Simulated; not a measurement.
How long does CCSD(T) take for W2Si?

W2Si has 3 atoms, and is taken here as neutral and with spin multiplicity 3, which need not be its ground state. A run at the CCSD(T)/def2-TZVPP level (154 basis functions) finished in 33 s, on 4 threads of an Intel Xeon 6975P-C (Granite Rapids), building on an earlier run.

Neighbour distances: W–W 2.17 Å, W–Si 2.40 Å. Single points, computed with an electronic-structure code. Settings: unrestricted; core potential; started from an earlier run. Each one ran with 4 threads of an Intel Xeon 6975P-C (Granite Rapids).

Method     Basis                       Energy (hartree)  Correlation energy (hartree)  Wall time  Notes
PBE-D4     def2-TZVP (117 functions)   −423.50370        –                             1.6 s      no search from other starts
revPBE-D4  def2-TZVP (117 functions)   −423.65853        –                             1.8 s      no search from other starts
r²SCAN-D4  def2-TZVP (117 functions)   −423.58233        –                             7.5 s      no search from other starts
HSE06-D4   def2-TZVP (117 functions)   −423.38535        –                             4.5 s      no search from other starts
PBE0-D4    def2-TZVP (117 functions)   −423.39024        –                             11 s
ωB97X-V    def2-TZVP (117 functions)   −423.34659        –                             18 s       no search from other starts
PBE-QIDH   def2-TZVP (117 functions)   −423.03885        –                             6.5 s      5 frozen orbitals; no search from other starts
MP2        def2-TZVP (117 functions)   −422.36682        −0.84803                      2.0 s      5 frozen orbitals; no search from other starts
RPA@PBE    def2-TZVP (117 functions)   −422.67683        −1.25227                      2.7 s      5 frozen orbitals; no search from other starts
CCSD(T)    def2-TZVPP (154 functions)  −422.57265        −1.04736                      33 s       5 frozen orbitals; no search from other starts

No ratio to PBE-D4/def2-TZVP is drawn for the higher levels, because of different settings or a start from an earlier run. ⟨S²⟩ of the unrestricted determinant reaches 3.73, against 2.00 for a pure spin state. The T1 diagnostic reaches 0.090, so coupled cluster is less dependable here than usual.

The CCSD(T)/def2-TZVPP run was launched with:
    dft run in.yaml --threads 4 --pin off --events-out ev --progress --plain --max-ram 3916MiB

Each time is the wall time of a single run on a host shared with other jobs, which makes it rough. The program was a development build of December 2026, and later builds may differ in speed. Unless noted, its times include a search for a lower state from other starts. Results belong to these settings; their convergence is not shown here.
